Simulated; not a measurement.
# COSeZn at 2 levels of theory: results, times and hardware

COSeZn has 4 atoms, and is taken here as neutral and with spin multiplicity 3, which need not be its ground state. A run at the r²SCAN-D4/def2-SVP level (91 basis functions) took 3.3 s, on 2 threads of an Arm Neoverse V2.

Neighbour distances: Zn–Se 2.69 Å, C–Se 1.91 Å, C–O 1.18 Å. Single points, computed with an electronic-structure code. Settings: unrestricted. Each run used 2 threads of an Arm Neoverse V2.
- r²SCAN-D4 (def2-SVP, 91 functions; no search from other starts): 3.3 s; energy −4293.50652 hartree
- HF (STO-3G, 46 functions): 11 s; energy −4242.23435 hartree

No cost ratio is given, since the runs differ in settings. ⟨S²⟩ of the unrestricted determinant reaches 3.05, against 2.00 for a pure spin state.

The r²SCAN-D4/def2-SVP run was launched with `dft run input.yaml --threads 2 --pin off --max-ram 4350MiB --events-out events.jsonl --progress --plain --runs-dir runs`.

Times are wall-clock times, each measured once on a host shared with other jobs, which makes it rough. The program was a development build of December 2026, and later builds may differ in speed. Unless noted, its times include a search for a lower state from other starts. Results belong to these settings; their convergence is not shown here.
